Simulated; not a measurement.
# C4H9GeN at 3 levels of theory: results, times and hardware

C4H9GeN (SMILES CC(C#N)[CH2][GeH3]) has 15 atoms, and is taken here as neutral and with spin multiplicity 1. A run at the CCSD(T)/def2-SVP level (147 basis functions) took 66 s, on 2 threads of an Arm Neoverse V1. Every run below took under five minutes.

Neighbour distances include: Ge–C 1.97 Å, C–N 1.16 Å, C–C 1.47 to 1.54 Å, Ge–H 1.54 Å. Single points, computed with an electronic-structure code. Each run used 2 threads of an Arm Neoverse V1.

| Method | Basis | Energy (hartree) | Correlation energy (hartree) | Wall time | Notes |
| --- | --- | --- | --- | --- | --- |
| MP2 | def2-TZVPP (329 functions) | −2287.71872 | −1.12586 | 17 s | 14 frozen orbitals |
| CCSD(T) | def2-SVP (147 functions) | −2287.12425 | −1.03120 | 66 s | 14 frozen orbitals |

No ratio is drawn from the two times, since the runs differ in settings.

Another geometry was used too. Neighbour distances include: Ge–C 1.98 Å, C–N 1.14 Å, C–C 1.45 to 1.53 Å, Ge–H 1.49 to 1.50 Å. Single point, computed with an electronic-structure code. Settings: def2-SVP (147 functions); no search from other starts. r²SCAN-D4 took 2.2 s on 4 threads of an Arm Neoverse V1. Result: energy −2289.01521 hartree.

The CCSD(T)/def2-SVP run was launched with `dft run input.yaml --threads 2 --pin off --max-ram 5220MiB --events-out events.jsonl --progress --plain --runs-dir runs`.

Times are wall-clock times, each measured once on a host shared with other jobs, which makes it rough. The program was a development build of December 2026, and later builds may differ in speed. Unless noted, its times include a search for a lower state from other starts. The results hold for the settings shown, and need not be converged.
